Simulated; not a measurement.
What PBE and CCSD(T) cost for C2H2BF

C2H2BF has 6 atoms, and is taken here with a charge of +1 and with spin multiplicity 2. A run at the CCSD(T)/def2-TZVPP level (152 basis functions) finished in 29 s, on 2 threads of an AMD EPYC 7B13 (Zen 3). Every run below took under a minute.

Neighbour distances: B–F 1.32 Å, C–C 1.36 Å, B–C 1.46 Å, C–H 1.08 Å. Single points, computed with an electronic-structure code. Settings: unrestricted. Each run used 2 threads of an AMD EPYC 7B13 (Zen 3).

Method     Basis                       Energy (hartree)  Correlation energy (hartree)  Wall time  Notes
PBE-D4     def2-TZVPP (152 functions)  −201.56220        –                             2.9 s
r²SCAN-D4  def2-TZVPP (152 functions)  −201.68980        –                             3.3 s
B3LYP-D4   def2-TZVPP (152 functions)  −201.79905        –                             2.9 s
PBE0-D4    def2-TZVPP (152 functions)  −201.56529        –                             2.6 s
ωB97M-V    def2-TZVPP (152 functions)  −201.72284        –                             8.5 s
B2PLYP     def2-TZVPP (152 functions)  −201.64322        –                             7.0 s      4 frozen orbitals
MP2        def2-QZVPP (288 functions)  −201.40507        −0.66562                      35 s       4 frozen orbitals
RPA@HSE06  cc-pVDZ (66 functions)      −201.35723        −0.72276                      1.6 s      4 frozen orbitals; density fitting
CCSD(T)    def2-TZVPP (152 functions)  −201.39266        −0.66213                      29 s       4 frozen orbitals

No ratio to PBE-D4/def2-TZVPP is drawn for the higher levels, because of different settings or searches for a lower state.

The CCSD(T)/def2-TZVPP run was launched with:
    dft run in.yaml --threads 2 --pin off --events-out ev --progress --plain --max-ram 4352MiB

Times are wall-clock times, each measured once on a shared host, where other jobs can slow it. The program was a development build of December 2026, and later builds may differ in speed. Unless noted, its times include a search for a lower state from other starts. The results hold for the settings shown, and need not be converged.
